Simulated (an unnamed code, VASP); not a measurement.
# TiRu14 at 2 levels of theory: results, times and hardware

The system is a slab of composition TiRu14. A relaxation of the atoms at the r²SCAN level (15 atoms, 9×9×1 k mesh) needed 44 s in the unnamed code, on 4 threads of an AMD EPYC 9R45 (Zen 5).

Starting cell: 15 atoms, edges of 4.682, 4.682 and 20.541 Å, angles of 90°, 90° and 120°. Relaxation of the atoms, computed with the unnamed code. Further output: fields on a grid. Settings: plane waves to 500 eV with PAW (an earlier set); a 9×9×1 k mesh; no spin polarisation. r²SCAN took 44 s on 4 threads of an AMD EPYC 9R45 (Zen 5). Result: no gap.

Another structure of this composition, at the start: 15 atoms, edges of 4.711, 4.711 and 20.594 Å, angles of 90°, 90° and 120°. Relaxation of the atoms, run with VASP 6.6.1. Settings: plane waves to 450 eV with PAW (Ru_pv, Ti_sv); a 6×6×1 k mesh; no spin polarisation; PBE. Result: no gap.

The r²SCAN run was launched with `dft run input.yaml --threads 4 --pin off --max-ram 10240MiB --backend cpu --events-out ev --progress --plain --runs-dir out`.

Times are wall-clock times, each measured once on a shared host, where other jobs can slow it. The times of the unnamed code are those of a development build of December 2026. The results hold for the settings shown, and need not be converged.
